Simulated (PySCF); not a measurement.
C6H15N: results and run times by method

C6H15N (SMILES CCC(C)CCN) has 22 atoms, and is taken here as neutral and with spin multiplicity 1. A TDDFT calculation at the PBE0/def2-SVPD level (260 basis functions) finished in 84 s in PySCF, on 1 thread of an Arm Neoverse V1.

Neighbour distances: C–N 1.46 Å, C–C 1.52 to 1.53 Å, N–H 1.01 to 1.02 Å, C–H 1.09 to 1.10 Å. TDDFT calculations with polarisability, run with PySCF 2.14.0 (with in-house routines). Settings: def2-SVPD (260 functions); density fitting. Hardware for each run: 1 thread of an Arm Neoverse V1.

Method  Lowest singlet excitation (eV)  HOMO–LUMO gap (eV)  Wall time  Notes
OLYP    5.03                            4.92                70 s       6 singlets
PBE0    6.08                            7.43                84 s       6 singlets and 2 triplets; also fields on a grid

No cost ratio is given, since the runs differ in settings.

Times are wall-clock times, each measured once on a host shared with other jobs, which makes it rough. Results belong to these settings; their convergence is not shown here.
